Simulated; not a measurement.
# What PBE and G₀W₀@PBE cost for SnS2

The system is a crystal of composition SnS2. A run at the G₀W₀@PBE level (3 atoms, 4×4×4 k mesh) took 18 min, on 2 threads of an Arm Neoverse N1.

Cell: 3 atoms, space group R-3m, edges of 6.378 Å, angles of 33.4°, 23.29 Å³ per atom. Single points, computed with an electronic-structure code. Settings: no spin polarisation.

| Method | Basis | k mesh | Gap (eV) | Pressure (GPa) | Largest force (eV/Å) | Wall time | Hardware | Notes |
| --- | --- | --- | --- | --- | --- | --- | --- | --- |
| PBE | PAW, 420 eV | 6×6×6 | 1.10 | 3.1 | 0.209 | 0.83 s | 4 threads, Arm Neoverse V1 | also forces and stress |
| r²SCAN | PAW, 500 eV | 8×8×8 | 1.42 | 0.9 | 0.036 | 7.1 s | 2 threads, Arm Neoverse V1 | also forces, stress and bands on a path |
| HSE06 | PAW, 420 eV | 4×4×4 | 2.09 | 0.2 | 0.286 | 21 s | 4 threads, Arm Neoverse N1 | also forces, stress and fields on a grid |
| HSE06 | PAW, 420 eV | 6×6×6 | 1.95 | −0.1 | 0.257 | 3.8 min | 2 threads, Arm Neoverse V1 | also forces, stress, bands on a path and fields on a grid |
| PBE0 | PAW, 420 eV | 6×6×6 | 2.65 | −0.3 | 0.278 | 3.8 min | 2 threads, Arm Neoverse V1 | also forces, stress, bands on a path and fields on a grid |
| G₀W₀@HSE06 | PAW, 420 eV | 4×4×4 | 2.45 | – | – | 9.2 min | 2 threads, Arm Neoverse N1 | 262 empty bands; screening to 140 eV; contour deformation |
| G₀W₀@LDA | PAW, 420 eV | 4×4×4 | 1.93 | – | – | 5.0 min | 2 threads, Arm Neoverse N1 | 262 empty bands; screening to 140 eV; contour deformation |
| G₀W₀@PBE | PAW, 420 eV | 4×4×4 | 2.05 | – | – | 18 min | 2 threads, Arm Neoverse N1 | 482 empty bands; screening to 210 eV; contour deformation |

No ratio to PBE is drawn for the higher levels, since the runs differ in hardware and settings. The gap is 0.85 eV wider with HSE06 (6×6×6 mesh) than with PBE. The 2.45 eV of G₀W₀@HSE06 is a quasiparticle gap; its starting point has 2.09 eV.

Starting cell: 3 atoms, space group R-3m, edges of 6.276 Å, angles of 34°, 22.95 Å³ per atom. Relaxation of cell and atoms, run with an electronic-structure code. Further output: fields on a grid. Settings: plane waves to 500 eV with PAW; an 8×8×8 k mesh; no spin polarisation. r²SCAN+rVV10 took 53 s on 2 threads of an Arm Neoverse V1. Result: relaxed volume 23.29 Å³/atom, gap 1.39 eV.

The G₀W₀@PBE run was launched with `dft run input.yaml --threads 2 --pin off --max-ram 3686MiB --backend cpu --events-out ev --progress --plain --runs-dir out`.

Times are wall-clock times, each measured once on a host shared with other jobs, which makes it rough. The program was a development build of December 2026, and later builds may differ in speed. Gaps are read on the k mesh, which can miss the band edges. Results belong to these settings; their convergence is not shown here.
